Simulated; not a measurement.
# Timings for AlBNH6OF: PBE and PBE0

AlBNH6OF has 11 atoms, and is taken here as neutral and with spin multiplicity 1. A geometry optimisation at the PBE0/def2-SVP level (104 basis functions) took 67 s, on 2 threads of an Arm Neoverse V2. Every run below took under five minutes.

Neighbour distances at the start include: Al–O 1.71 Å, B–F 1.33 Å, B–N 1.40 Å, Al–H 1.58 to 1.59 Å. No bond of normal length joins BNH3F and AlH3O, which come within 1.86 Å. Geometry optimisation, computed with an electronic-structure code. Settings: def2-SVP (104 functions). PBE0 took 67 s on 2 threads of an Arm Neoverse V2. Result: energy −500.22816 hartree, dipole 1.19 D.

Neighbour distances at the start include: Al–O 1.76 Å, B–F 1.36 Å, B–N 1.40 Å, Al–H 1.60 to 1.61 Å. No bond of normal length joins BNH3F and AlH3O, which come within 1.86 Å. Geometry optimisation, computed with an electronic-structure code. Settings: cc-pVDZ (104 functions). PBE took 55 s on 2 threads of an Intel Xeon Platinum 8488C (Sapphire Rapids). Result: energy −500.45481 hartree, dipole 1.37 D.

The PBE0/def2-SVP run was launched with `dft run input.yaml --threads 2 --pin off --max-ram 3072MiB --backend cpu --events-out ev --progress --plain --runs-dir out`.

Each time is the wall time of a single run on a host shared with other jobs, which makes it rough. The program was a development build of December 2026, and later builds may differ in speed. Unless noted, its times include a search for a lower state from other starts. The results hold for the settings shown, and need not be converged.
